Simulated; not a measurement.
# Au10Ga7As6 at 2 levels of theory: results, times and hardware

The system is an interface cell of composition Au10Ga7As6. A run at the HSE06 level (23 atoms, 4×4×1 k mesh) finished in 2.9 min, on 8 threads of an Intel Xeon Platinum 8375C (Ice Lake), building on an earlier run.

Cell: 23 atoms, edges of 3.997, 3.997 and 29.294 Å, angles of 90°. Single points, run with an electronic-structure code. Settings: plane waves to 420 eV with PAW; no spin polarisation. Hardware for each run: 8 threads of an Intel Xeon Platinum 8375C (Ice Lake).
- PBE (8×8×1 mesh): 16 s; no gap
- HSE06 (4×4×1 mesh; started from an earlier run; also fields on a grid): 2.9 min; no gap

No cost ratio is given, since the runs differ in settings.

The HSE06 run was launched with `dft run input.yaml --threads 8 --pin off --max-ram 23552MiB --backend cpu --events-out ev --progress --plain --runs-dir out`.

Each time is the wall time of a single run on a host shared with other jobs, which makes it rough. The times of the program are those of a development build of December 2026. The results hold for the settings shown, and need not be converged.
